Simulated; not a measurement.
# Timings for InGa5As4: PBE and r²SCAN

The system is a crystal of composition InGa5As4. A run at the r²SCAN level (10 atoms, 9×9×10 k mesh) took 4.3 min, on 2 threads of an Intel Xeon 6975P-C (Granite Rapids). Every run below took under five minutes.

Cell: 10 atoms, space group R3m, edges of 4.111, 4.111 and 17.524 Å, angles of 83.3°, 83.3° and 60°, 25.41 Å³ per atom. Single points with forces, stress, Bader charges and fields on a grid, run with an electronic-structure code. Settings: plane waves to 500 eV with PAW; a 9×9×10 k mesh; no spin polarisation. Each one ran with 2 threads of an Intel Xeon 6975P-C (Granite Rapids).

| Method | Gap (eV) | Pressure (GPa) | Largest force (eV/Å) | Wall time |
| --- | --- | --- | --- | --- |
| PBE | none | −0.8 | 0.329 | 4.0 min |
| r²SCAN | none | −3.3 | 0.333 | 4.3 min |

No cost ratio is given, since the runs differ in settings.

The r²SCAN run was launched with `dft run input.yaml --threads 2 --pin off --max-ram 4096MiB --backend cpu --events-out ev --progress --plain --runs-dir out`.

Times are wall-clock times, each measured once on a host shared with other jobs, which makes it rough. The times of the program are those of a development build of December 2026. Results belong to these settings; their convergence is not shown here.
